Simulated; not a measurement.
Al2H4O: results and run times by method

Al2H4O (SMILES [OH][Al+][AlH3-]) has 7 atoms, and is taken here as neutral and with spin multiplicity 1. A run at the r²SCAN-D4/def2-SVP level (70 basis functions) finished in 1.1 s, on 2 threads of an Arm Neoverse V1.

Neighbour distances: Al–Al 2.56 Å, Al–O 1.64 Å, Al–H 1.58 Å, O–H 0.95 Å. Single points, computed with an electronic-structure code. Each run used 2 threads of an Arm Neoverse V1.

Method     Basis                    Energy (hartree)  Wall time  Notes
r²SCAN-D4  def2-SVP (70 functions)  −562.18658        1.1 s      no search from other starts
HF         STO-3G (27 functions)    −554.15934        0.08 s

No cost ratio is given, since the runs differ in settings.

The r²SCAN-D4/def2-SVP run was launched with:
    dft run input.yaml --threads 2 --pin off --max-ram 4350MiB --events-out events.jsonl --progress --plain --runs-dir runs

Times are wall-clock times, each measured once on a host shared with other jobs, which makes it rough. The times of the program are those of a development build of December 2026. Unless noted, its times include a search for a lower state from other starts. The results hold for the settings shown, and need not be converged.
